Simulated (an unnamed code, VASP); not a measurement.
# CaV2O5: PBE and r²SCAN

The system is a crystal of composition CaV2O5. A relaxation of cell and atoms at the r²SCAN level (16 atoms, 6×2×4 k mesh) took 51 s in the unnamed code, on 8 threads of an Intel Xeon 6975P-C (Granite Rapids), building on an earlier run.

Starting cell: 16 atoms, space group Pmmn, edges of 3.567, 11.306 and 4.960 Å, angles of 90°, 12.50 Å³ per atom. Relaxation of cell and atoms, computed with the unnamed code. Further output: populations. Settings: plane waves to 500 eV with PAW; a 6×2×4 k mesh; spin-polarised; started from an earlier run. r²SCAN took 51 s on 8 threads of an Intel Xeon 6975P-C (Granite Rapids). Result: relaxed volume 12.45 Å³/atom, gap 1.17 eV.

Another cell: 16 atoms, space group Pmmn, edges of 3.591, 11.475 and 5.091 Å, angles of 90°, 13.11 Å³ per atom. Single point with forces, stress, populations and fields on a grid, computed with VASP 6.6.1. Settings: plane waves to 600 eV with PAW (Ca_sv, O, V_sv); a 4×2×3 k mesh; spin-polarised; PBE+U (U = 3.25 eV on V). Result: gap 2.02 eV, pressure 2.9 GPa, largest force 0.826 eV/Å.

The forces show that the atoms are well away from equilibrium.

The r²SCAN run was launched with `dft run input.yaml --threads 8 --pin off --max-ram 22528MiB --backend cpu --events-out ev --progress --plain --runs-dir out`.

Each time is the wall time of a single run on a host shared with other jobs, which makes it rough. The times of the unnamed code are those of a development build of December 2026. With spin, its times can include a search for a lower state. Gaps are read on the k mesh, which can miss the band edges. Results belong to these settings; their convergence is not shown here.
